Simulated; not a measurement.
# Timings for Sr3LaNi2O8: PBE and r²SCAN

The system is a crystal of composition Sr3LaNi2O8. A run at the r²SCAN level (14 atoms, 6×7×7 k mesh) needed 5.1 min, on 1 thread of an AMD EPYC 9R45 (Zen 5). Every run below took under ten minutes.

Cell: 14 atoms, space group Amm2, edges of 5.480, 6.774 and 6.774 Å, angles of 47.7°, 90° and 90°, 13.29 Å³ per atom. Single points with forces, stress, populations and field gradients, computed with an electronic-structure code. Settings: spin-polarised. Each one ran with 1 thread of an AMD EPYC 9R45 (Zen 5).
- PBE (plane waves to 420 eV with PAW; 6×6×6 mesh): 5.3 min; no gap, pressure −2.6 GPa, largest force 0.408 eV/Å, net moment 0.00 μB
- r²SCAN (plane waves to 500 eV with PAW; 6×7×7 mesh; also fields on a grid): 5.1 min; no gap, pressure −5.8 GPa, largest force 0.625 eV/Å, net moment 1.00 μB

No cost ratio is given, since the runs differ in settings.

The r²SCAN run was launched with `dft run input.yaml --threads 1 --pin off --max-ram 3072MiB --backend cpu --events-out ev --progress --plain --runs-dir out`.

Each time is the wall time of a single run on a shared host, where other jobs can slow it. The times of the program are those of a development build of December 2026. With spin, its times can include a search for a lower state. Some runs may not have reached the lowest state. The results hold for the settings shown, and need not be converged.
